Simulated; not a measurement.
# The cost of calculations on CH3BFN

CH3BFN has 7 atoms, and is taken here as neutral and with spin multiplicity 1. A run at the CCSD(T)/def2-TZVPP level (166 basis functions) needed 2.6 s, on 8 threads of an Intel Xeon Platinum 8488C (Sapphire Rapids). Every run below took under ten seconds.

Neighbour distances: B–F 1.30 Å, C–N 1.40 Å, B–N 1.23 Å, C–H 1.09 Å. The geometry need not be a minimum. Single points, run with an electronic-structure code. Each run used 8 threads of an Intel Xeon Platinum 8488C (Sapphire Rapids).

| Method | Basis | Energy (hartree) | Correlation energy (hartree) | HOMO–LUMO gap (eV) | Wall time | Notes |
| --- | --- | --- | --- | --- | --- | --- |
| BLYP-D4 | def2-TZVPP (166 functions) | −219.45362 | – | – | 0.40 s |  |
| PBE-D4 | def2-TZVPP (166 functions) | −219.24234 | – | – | 0.35 s |  |
| B97M-V | def2-TZVPP (166 functions) | −219.45877 | – | – | 1.1 s |  |
| r²SCAN-D4 | def2-TZVPP (166 functions) | −219.37880 | – | – | 0.65 s |  |
| B3LYP-D4 | def2-TZVPP (166 functions) | −219.50945 | – | – | 0.50 s |  |
| PBE0-D4 | def2-TZVPP (166 functions) | −219.25174 | – | 8.00 | 0.45 s |  |
| ωB97M-V | def2-TZVPP (166 functions) | −219.41978 | – | – | 1.1 s |  |
| B2PLYP | def2-TZVPP (166 functions) | −219.34104 | – | – | 0.75 s | 4 frozen orbitals |
| MP2 | def2-QZVPP (318 functions) | −219.10399 | −0.76652 | – | 2.4 s | 4 frozen orbitals |
| RPA@PBE | def2-TZVPP (166 functions) | −219.39981 | −1.11335 | – | 0.75 s | 4 frozen orbitals |
| CCSD(T) | def2-TZVPP (166 functions) | −219.08146 | −0.75424 | – | 2.6 s | 4 frozen orbitals |

At the same numerical settings on the same kind of machine, ωB97M-V/def2-TZVPP took about as long as B97M-V/def2-TZVPP, and CCSD(T)/def2-TZVPP about 2.5 times as long. No ratio to B97M-V/def2-TZVPP is drawn for the other higher levels, because of different settings or a very short run.

The CCSD(T)/def2-TZVPP run was launched with `dft run in.yaml --threads 8 --pin off --events-out ev --progress --plain --max-ram 19148MiB`.

Each time is the wall time of a single run on a shared host, where other jobs can slow it. The program was a development build of December 2026, and later builds may differ in speed. Unless noted, its times include a search for a lower state from other starts. Results belong to these settings; their convergence is not shown here.
